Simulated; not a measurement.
How long does HSE06 take for Zr7SnO16?

The system is a supercell of composition Zr7SnO16. A run at the HSE06 level (24 atoms, 1×1×1 shifted k mesh) took 14 s, on 8 threads of an Intel Xeon Platinum 8259CL (Cascade Lake), building on an earlier run.

Cell: 24 atoms, edges of 7.358 Å, angles of 121°, 121° and 88.2°, 11.55 Å³ per atom. Single points with forces, computed with an electronic-structure code. Settings: a 1×1×1 shifted k mesh; no spin polarisation. Each one ran with 8 threads of an Intel Xeon Platinum 8259CL (Cascade Lake).

Method  Basis                         Gap (eV)  Largest force (eV/Å)  Wall time  Notes
PBE     PAW (an earlier set), 550 eV  4.24      0.009                 2.5 s
r²SCAN  PAW (an earlier set), 500 eV  4.81      0.291                 3.1 s
HSE06   PAW (an earlier set), 420 eV  5.94      0.335                 14 s       started from an earlier run; also populations and analysis of states

No ratio to PBE is drawn for r²SCAN or HSE06, since the runs differ in settings.

The HSE06 run was launched with:
    dft run input.yaml --threads 8 --pin off --max-ram 18841MiB --backend cpu --events-out ev --progress --plain --runs-dir out

Each time is the wall time of a single run on a host shared with other jobs, which makes it rough. The program was a development build of December 2026, and later builds may differ in speed. Gaps lie between the cell's highest filled and lowest empty level on the k mesh. The 1×1×1 mesh is coarse, and a denser one would cost more. Results belong to these settings; their convergence is not shown here.
